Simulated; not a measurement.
# What r²SCAN and CCSD(T) cost for BN2H6

BN2H6 (SMILES BN[NH3+]) has 9 atoms, and is taken here with a charge of +1 and with spin multiplicity 1. A run at the CCSD(T)/def2-TZVP level (129 basis functions) finished in 13 s, on 1 thread of an Arm Neoverse V2. Every run below took under a minute.

Neighbour distances: N–N 1.41 Å, B–N 1.41 Å, N–H 1.02 to 1.03 Å, B–H 1.20 to 1.21 Å. Single points, computed with an electronic-structure code. Each one ran with 1 thread of an Arm Neoverse V2.

| Method | Basis | Energy (hartree) | Correlation energy (hartree) | HOMO–LUMO gap (eV) | Wall time | Notes |
| --- | --- | --- | --- | --- | --- | --- |
| PBE0 | def2-TZVPD (165 functions) | −137.57418 | – | 9.17 | 3.9 s | also forces |
| CCSD(T) | def2-TZVP (129 functions) | −137.44061 | −0.56293 | – | 13 s | 3 frozen orbitals |

No cost ratio is given, since the runs differ in settings.

Another geometry was used too. Neighbour distances: N–N 1.44 Å, B–N 1.39 Å, N–H 1.01 to 1.04 Å, B–H 1.16 to 1.17 Å. Single point, run with an electronic-structure code. Settings: def2-SVP (72 functions); no search from other starts. r²SCAN-D4 took 1.4 s on 1 thread of an Arm Neoverse V2. Result: energy −137.49649 hartree.

The CCSD(T)/def2-TZVP run was launched with `dft run input.yaml --threads 1 --pin off --max-ram 2610MiB --events-out events.jsonl --progress --plain --runs-dir runs`.

Each time is the wall time of a single run on a host shared with other jobs, which makes it rough. The program was a development build of December 2026, and later builds may differ in speed. Unless noted, its times include a search for a lower state from other starts. The results hold for the settings shown, and need not be converged.
